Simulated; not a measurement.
# What r²SCAN and CCSD(T) cost for C2H5AlClF

C2H5AlClF (SMILES [CH3][Al-]1([Cl])[CH2][F+]1) has 10 atoms, and is taken here as neutral and with spin multiplicity 1. A run at the CCSD(T)/def2-SVP level (103 basis functions) took 6.6 s, on 2 threads of an Intel Xeon Platinum 8488C (Sapphire Rapids).

Neighbour distances include: Al–Cl 2.12 Å, Al–F 1.97 Å, Al–C 1.94 to 1.95 Å, C–F 1.55 Å. Single points, computed with an electronic-structure code. Hardware for each run: 2 threads of an Intel Xeon Platinum 8488C (Sapphire Rapids).

| Method | Basis | Energy (hartree) | Correlation energy (hartree) | Wall time | Notes |
| --- | --- | --- | --- | --- | --- |
| MP2 | def2-TZVPP (247 functions) | −880.53003 | −0.86275 | 5.4 s | 13 frozen orbitals |
| CCSD(T) | def2-SVP (103 functions) | −879.93939 | −0.72770 | 6.6 s | 13 frozen orbitals |

No ratio is drawn from the two times, since the runs differ in settings.

Another geometry was used too. Neighbour distances include: Al–Cl 2.03 Å, Al–F 2.02 Å, Al–C 1.98 to 2.00 Å, C–F 1.48 Å. Single point, run with an electronic-structure code. Settings: def2-SVP (103 functions); no search from other starts. r²SCAN-D4 took 1.3 s on 2 threads of an Intel Xeon Platinum 8488C (Sapphire Rapids). Result: energy −881.25148 hartree, HOMO–LUMO gap 6.34 eV.

The CCSD(T)/def2-SVP run was launched with `dft run input.yaml --threads 2 --pin off --max-ram 5220MiB --events-out events.jsonl --progress --plain --runs-dir runs`.

Times are wall-clock times, each measured once on a shared host, where other jobs can slow it. The program was a development build of December 2026, and later builds may differ in speed. Unless noted, its times include a search for a lower state from other starts. The results hold for the settings shown, and need not be converged.
